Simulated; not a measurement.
# What PBE and PBE0 cost for Al2H6O6

Al2H6O6 has 14 atoms, and is taken here with a charge of +1 and with spin multiplicity 2. A run at the PBE0-D4/def2-TZVP level (296 basis functions) took 31 s, on 4 threads of an Intel Xeon Platinum 8259CL (Cascade Lake). Every run below took under five minutes.

Neighbour distances include: Al–Al 2.83 Å, Al–O 1.70 to 1.88 Å, O–O 1.45 Å, Al–H 1.58 Å. Single points, computed with an electronic-structure code. Settings: def2-TZVP (296 functions); unrestricted; no search from other starts. Each run used 4 threads of an Intel Xeon Platinum 8259CL (Cascade Lake).
- BLYP-D4 (started from an earlier run): 33 s; energy −939.92696 hartree
- PBE-D4 (started from an earlier run): 26 s; energy −939.21758 hartree
- PBE0-D4: 31 s; energy −939.22287 hartree

No ratio to PBE-D4 is drawn for PBE0-D4, since the runs differ in settings.

The starting geometry is the same as above. Geometry optimisation, computed with an electronic-structure code. Settings: def2-SVP (150 functions); unrestricted; no search from other starts. r²SCAN-D4 took 2.7 min on 4 threads of an Intel Xeon Platinum 8259CL (Cascade Lake). Result: energy −938.98488 hartree.

The PBE0-D4/def2-TZVP run was launched with `dft run in.yaml --threads 4 --pin off --events-out ev --progress --plain --max-ram 8704MiB`.

Times are wall-clock times, each measured once on a host shared with other jobs, which makes it rough. The program was a development build of December 2026, and later builds may differ in speed. Results belong to these settings; their convergence is not shown here.
